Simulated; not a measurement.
# Timings for C3H8Al: r²SCAN, CCSD(T) and more

C3H8Al (SMILES CC[CH2][AlH+]) has 12 atoms, and is taken here with a charge of +1 and with spin multiplicity 1. A run at the CCSD(T)/def2-SVP level (100 basis functions) finished in 6.9 s, on 1 thread of an Arm Neoverse V2. Every run below took under a minute.

Neighbour distances: Al–C 1.94 Å, C–C 1.54 to 1.55 Å, Al–H 1.57 Å, C–H 1.09 to 1.12 Å. Single points, run with an electronic-structure code. Each one ran with 1 thread of an Arm Neoverse V2.

| Method | Basis | Energy (hartree) | Correlation energy (hartree) | HOMO–LUMO gap (eV) | Wall time | Notes |
| --- | --- | --- | --- | --- | --- | --- |
| PBE0 | def2-TZVPD (226 functions) | −361.06085 | – | 6.57 | 11 s | also forces |
| MP2 | def2-TZVPP (247 functions) | −360.55178 | −0.58795 | – | 7.2 s | 8 frozen orbitals |
| CCSD(T) | def2-SVP (100 functions) | −360.30223 | −0.55239 | – | 6.9 s | 8 frozen orbitals |

No ratio to PBE0/def2-TZVPD is drawn for MP2/def2-TZVPP or CCSD(T)/def2-SVP, since the runs differ in settings.

Another geometry was used too. Neighbour distances: Al–C 1.97 Å, C–C 1.52 to 1.55 Å, Al–H 1.53 Å, C–H 1.09 to 1.13 Å. Single point, run with an electronic-structure code. Settings: def2-SVP (100 functions); no search from other starts. r²SCAN-D4 took 3.3 s on 1 thread of an Arm Neoverse V2. Result: energy −361.00107 hartree.

The CCSD(T)/def2-SVP run was launched with `dft run input.yaml --threads 1 --pin off --max-ram 2610MiB --events-out events.jsonl --progress --plain --runs-dir runs`.

Each time is the wall time of a single run on a shared host, where other jobs can slow it. The times of the program are those of a development build of December 2026. Unless noted, its times include a search for a lower state from other starts. The results hold for the settings shown, and need not be converged.
